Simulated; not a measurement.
# C3H4FNa at 2 levels of theory: results, times and hardware

C3H4FNa has 9 atoms, and is taken here as neutral and with spin multiplicity 1. A run at the r²SCAN-D4/def2-SVP level (91 basis functions) took 2.0 s, on 1 thread of an Intel Xeon Platinum 8259CL (Cascade Lake). Every run below took under ten seconds.

Neighbour distances include: Na–F 1.93 Å, Na–C 2.18 Å, C–F 1.51 Å, C–C 1.50 Å. Single points, run with an electronic-structure code. Hardware for each run: 1 thread of an Intel Xeon Platinum 8259CL (Cascade Lake).

| Method | Basis | Energy (hartree) | Wall time | Notes |
| --- | --- | --- | --- | --- |
| r²SCAN-D4 | def2-SVP (91 functions) | −378.41804 | 2.0 s | no search from other starts |
| HF | STO-3G (33 functions) | −372.36388 | 0.26 s |  |

No cost ratio is given, since the runs differ in settings.

The r²SCAN-D4/def2-SVP run was launched with `dft run input.yaml --threads 1 --pin off --max-ram 2610MiB --events-out events.jsonl --progress --plain --runs-dir runs`.

Times are wall-clock times, each measured once on a shared host, where other jobs can slow it. The times of the program are those of a development build of December 2026. Unless noted, its times include a search for a lower state from other starts. The results hold for the settings shown, and need not be converged.
